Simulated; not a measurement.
What PBE and CCSD(T) cost for CH5BOSi

CH5BOSi has 9 atoms, and is taken here as neutral and with spin multiplicity 1. A run at the CCSD(T)/def2-TZVPP level (205 basis functions) took 67 s, on 2 threads of an Arm Neoverse V2. Every run below took under five minutes.

Neighbour distances include: Si–O 2.01 Å, B–Si 1.88 Å, B–O 1.51 Å, B–C 1.56 Å. Single points, computed with an electronic-structure code. Settings: def2-TZVPP (205 functions). Each run used 2 threads of an Arm Neoverse V2.

Method     Energy (hartree)  Correlation energy (hartree)  HOMO–LUMO gap (eV)  Wall time  Notes
PBE-D4     −430.39035        –                             –                   2.4 s
r²SCAN-D4  −430.60204        –                             –                   4.4 s
B3LYP-D4   −430.74689        –                             –                   2.7 s
PBE0-D4    −430.42604        –                             4.84                3.0 s
ωB97M-V    −430.62975        –                             –                   10 s
CCSD(T)    −429.97363        −0.70312                      –                   67 s       8 frozen orbitals

At the same numerical settings on the same kind of machine, r²SCAN-D4 took about 1.9 times as long as PBE-D4, ωB97M-V about 4.2 times and CCSD(T) about 28 times.

The CCSD(T) run was launched with:
    dft run in.yaml --threads 2 --pin off --events-out ev --progress --plain --max-ram 4352MiB

Times are wall-clock times, each measured once on a shared host, where other jobs can slow it. The program was a development build of December 2026, and later builds may differ in speed. Unless noted, its times include a search for a lower state from other starts. The results hold for the settings shown, and need not be converged.
